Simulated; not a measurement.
# How long does MP2 take for C2HAlF?

C2HAlF (SMILES C#[C][Al][F]) has 5 atoms, and is taken here as neutral and with spin multiplicity 2. A run at the MP2/def2-TZVPP level (149 basis functions) took 20 s, on 1 thread of an Intel Xeon at 2.5 GHz (Skylake/Cascade Lake). Every run below took under a minute.

Neighbour distances: Al–F 1.68 Å, Al–C 1.91 Å, C–C 1.22 Å, C–H 1.07 Å. Single points, computed with an electronic-structure code. Settings: unrestricted. Each one ran with 1 thread of an Intel Xeon at 2.5 GHz (Skylake/Cascade Lake).

| Method | Basis | Energy (hartree) | Correlation energy (hartree) | Dipole (D) | Wall time | Notes |
| --- | --- | --- | --- | --- | --- | --- |
| PBE0 | def2-TZVPD (166 functions) | −418.83514 | – | 2.14 | 19 s | also forces |
| MP2 | def2-TZVPP (149 functions) | −418.35285 | −0.59745 | – | 20 s | 8 frozen orbitals |
| CCSD(T) | def2-SVP (65 functions) | −417.95442 | −0.50392 | – | 14 s | 8 frozen orbitals |

No ratio to PBE0/def2-TZVPD is drawn for MP2/def2-TZVPP or CCSD(T)/def2-SVP, since the runs differ in settings.

Another geometry was used too. Neighbour distances: Al–F 1.66 Å, Al–C 1.97 Å, C–C 1.21 Å, C–H 1.06 Å. Single point, run with an electronic-structure code. Settings: def2-SVP (65 functions); unrestricted; no search from other starts. r²SCAN-D4 took 6.3 s on 1 thread of an Intel Xeon at 2.5 GHz (Skylake/Cascade Lake). Result: energy −418.72159 hartree.

A busy host probably lengthened the run of r²SCAN-D4.

The MP2/def2-TZVPP run was launched with `dft run input.yaml --threads 1 --pin off --max-ram 2610MiB --events-out events.jsonl --progress --plain --runs-dir runs`.

Times are wall-clock times, each measured once on a shared host, where other jobs can slow it. The times of the program are those of a development build of December 2026. Unless noted, its times include a search for a lower state from other starts. The results hold for the settings shown, and need not be converged.
